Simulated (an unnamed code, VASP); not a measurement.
# Mg8BrF15: results and run times by method

The system is a supercell of composition Mg8BrF15. A run at the r²SCAN level (24 atoms, 4×4×4 k mesh) needed 74 s in the unnamed code, on 1 thread of an Intel Xeon Platinum 8375C (Ice Lake).

Starting cell: 24 atoms, edges of 6.734 Å, angles of 60°, 9.00 Å³ per atom. Relaxation of the atoms, run with VASP 6.6.1. Settings: plane waves to 520 eV with PAW (Br, F, Mg); a 4×4×4 k mesh; no spin polarisation; PBE. Result: gap 6.65 eV.

Cell: 24 atoms, edges of 6.734 Å, angles of 60°, 9.00 Å³ per atom. Its atoms' positions may differ from those above. Single point with forces, stress, populations and field gradients, computed with the unnamed code. Settings: plane waves to 500 eV with PAW; a 4×4×4 k mesh; no spin polarisation. r²SCAN took 74 s on 1 thread of an Intel Xeon Platinum 8375C (Ice Lake). Result: gap 7.54 eV, pressure 27.9 GPa, largest force 0.100 eV/Å.

The r²SCAN run was launched with `dft run input.yaml --threads 1 --pin off --max-ram 3072MiB --backend cpu --events-out ev --progress --plain --runs-dir out`.

Each time is the wall time of a single run on a host shared with other jobs, which makes it rough. The unnamed code was a development build of December 2026, and later builds may differ in speed. Gaps lie between the cell's highest filled and lowest empty level on the k mesh. Results belong to these settings; their convergence is not shown here.
